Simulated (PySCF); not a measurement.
# The cost of calculations on C11H20N2Se

C11H20N2Se (SMILES CC(C)(C)n1ccn(C(C)(C)C)c1=[Se]) has 34 atoms, and is taken here as neutral and with spin multiplicity 1. An NMR calculation at the PBE0/pcSseg-1 level (362 basis functions) took 3.2 min in PySCF, on 1 thread of an Arm Neoverse V2. Every run below took under five minutes.

Neighbour distances: C–Se 1.84 Å, C–N 1.38 to 1.49 Å, C–C 1.35 to 1.53 Å, C–H 1.08 to 1.10 Å. NMR calculations, run with PySCF 2.14.0 (with in-house routines). Settings: pcSseg-1 (362 functions); density fitting. Hardware for each run: 1 thread of an Arm Neoverse V2.

| Method | Mean C shielding (ppm) | Mean H shielding (ppm) | HOMO–LUMO gap (eV) | Wall time | Notes |
| --- | --- | --- | --- | --- | --- |
| KT2 | 122.1 | 28.70 | 3.59 | 3.2 min |  |
| PBE0 | 120.5 | 28.83 | 5.35 | 3.2 min | also fields on a grid |

No cost ratio is given, since the runs differ in settings.

Each time is the wall time of a single run on a shared host, where other jobs can slow it. Results belong to these settings; their convergence is not shown here.
